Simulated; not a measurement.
# Timings for Sr2S2: PBE, RPA@PBE and more

Sr2S2 has 4 atoms, and is taken here as neutral and with spin multiplicity 5, which need not be its ground state. A run at the RPA@PBE/def2-TZVP level (140 basis functions) finished in 9.0 s, on 4 threads of an Arm Neoverse V2, building on an earlier run. Every run below took under a minute.

Neighbour distances: Sr–Sr 4.30 Å, Sr–S 2.96 Å. Single points, run with an electronic-structure code. Settings: unrestricted; no search from other starts. Hardware for each run: 4 threads of an Arm Neoverse V2.

| Method | Basis | Energy (hartree) | Correlation energy (hartree) | Wall time | Notes |
| --- | --- | --- | --- | --- | --- |
| PBE-D4 | def2-TZVP (140 functions) | −857.50826 | – | 9.5 s | core potential; started from an earlier run |
| revPBE-D4 | def2-TZVP (140 functions) | −857.76320 | – | 5.0 s | core potential; started from an earlier run |
| B97M-V | def2-TZVP (140 functions) | −857.68298 | – | 29 s | core potential; started from an earlier run |
| r²SCAN-D4 | def2-TZVP (140 functions) | −857.82594 | – | 16 s | core potential; started from an earlier run |
| HF | STO-3G (62 functions) | −6984.63445 | – | 0.90 s |  |
| HSE06-D4 | def2-TZVP (140 functions) | −857.54708 | – | 6.5 s | core potential; started from an earlier run |
| PBE0-D4 | def2-TZVP (140 functions) | −857.56448 | – | 7.0 s | core potential; started from an earlier run |
| ωB97M-V | def2-TZVP (140 functions) | −857.67578 | – | 33 s | core potential; started from an earlier run |
| PBE-QIDH | def2-TZVP (140 functions) | −857.27821 | – | 5.5 s | 10 frozen orbitals; core potential; started from an earlier run |
| RPA@PBE | def2-TZVP (140 functions) | −856.86534 | −1.01265 | 9.0 s | 10 frozen orbitals; core potential; started from an earlier run |

No ratio to PBE-D4/def2-TZVP is drawn for the higher levels, because of a start from an earlier run.

The RPA@PBE/def2-TZVP run was launched with `dft run in.yaml --threads 4 --pin off --events-out ev --progress --plain --max-ram 3916MiB`.

Each time is the wall time of a single run on a shared host, where other jobs can slow it. The times of the program are those of a development build of December 2026. The results hold for the settings shown, and need not be converged.
